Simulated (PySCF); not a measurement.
Timings for C3H7FOSi: PBE, B3LYP and more

C3H7FOSi (SMILES O=CC(F)C[SiH3]) has 13 atoms, and is taken here as neutral and with spin multiplicity 1. An NMR calculation at the B3LYP/pcSseg-1 level (144 basis functions) needed 13 s in PySCF, on 1 thread of an Arm Neoverse V1.

Neighbour distances include: Si–C 1.91 Å, C–F 1.38 Å, C–O 1.20 Å, C–C 1.51 Å. NMR calculations, computed with PySCF 2.14.0 (with in-house routines). Settings: pcSseg-1 (144 functions); density fitting. Each one ran with 1 thread of an Arm Neoverse V1.

Method     Mean C shielding (ppm)  Mean H shielding (ppm)  HOMO–LUMO gap (eV)  Wall time
OPBE       81.7                    26.99                   3.84                21 s
PBE        71.4                    26.95                   3.77                19 s
B3LYP      70.9                    27.28                   6.04                13 s
BHandHLYP  77.6                    27.44                   9.35                11 s
PBE0       77.2                    27.12                   6.54                11 s

At the same numerical settings on the same kind of machine, B3LYP took about 0.69 times as long as PBE. A ratio under one can come from fewer iterations or a quieter host. No ratio to PBE is drawn for BHandHLYP or PBE0, because of possibly different loads on the hosts.

Each time is the wall time of a single run on a host shared with other jobs, which makes it rough. The results hold for the settings shown, and need not be converged.
